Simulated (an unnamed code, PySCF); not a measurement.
# C6H4BrF: results and run times by method

C6H4BrF (SMILES Fc1ccccc1Br) has 12 atoms, and is taken here as neutral and with spin multiplicity 1. A run at the CCSD(T)/def2-SVP level (150 basis functions) took 2.1 min in the unnamed code, on 2 threads of an Arm Neoverse V1.

Neighbour distances: C–Br 1.90 Å, C–F 1.33 Å, C–C 1.39 to 1.40 Å, C–H 1.09 Å. Single points, computed with the unnamed code. Each run used 2 threads of an Arm Neoverse V1.
- MP2 (def2-TZVPP, 321 functions; 16 frozen orbitals): 28 s; energy −2902.96597 hartree, correlation energy −1.46003 hartree
- CCSD(T) (def2-SVP, 150 functions; 16 frozen orbitals): 2.1 min; energy −2902.07791 hartree, correlation energy −1.26348 hartree

No cost ratio is given, since the runs differ in settings.

Another geometry was used too. Neighbour distances: C–Br 1.90 Å, C–F 1.34 Å, C–C 1.38 to 1.39 Å, C–H 1.08 Å. TDDFT calculation with polarisability, run with PySCF 2.14.0 (with in-house routines). Settings: def2-SVPD (216 functions); density fitting; PBE0 (6 singlets and 2 triplets). Result: lowest singlet excitation 5.27 eV, HOMO–LUMO gap 6.39 eV.

Neighbour distances: C–Br 1.90 Å, C–F 1.34 Å, C–C 1.38 to 1.39 Å, C–H 1.08 Å. Single point, computed with the unnamed code. Settings: def2-SVP (150 functions); no search from other starts. r²SCAN-D4 took 5.7 s on 2 threads of an Arm Neoverse V1. Result: energy −2904.29953 hartree, HOMO–LUMO gap 4.84 eV.

The CCSD(T)/def2-SVP run was launched with `dft run input.yaml --threads 2 --pin off --max-ram 5220MiB --events-out events.jsonl --progress --plain --runs-dir runs`.

Each time is the wall time of a single run on a host shared with other jobs, which makes it rough. The times of the unnamed code are those of a development build of December 2026. Unless noted, its times include a search for a lower state from other starts. The results hold for the settings shown, and need not be converged.
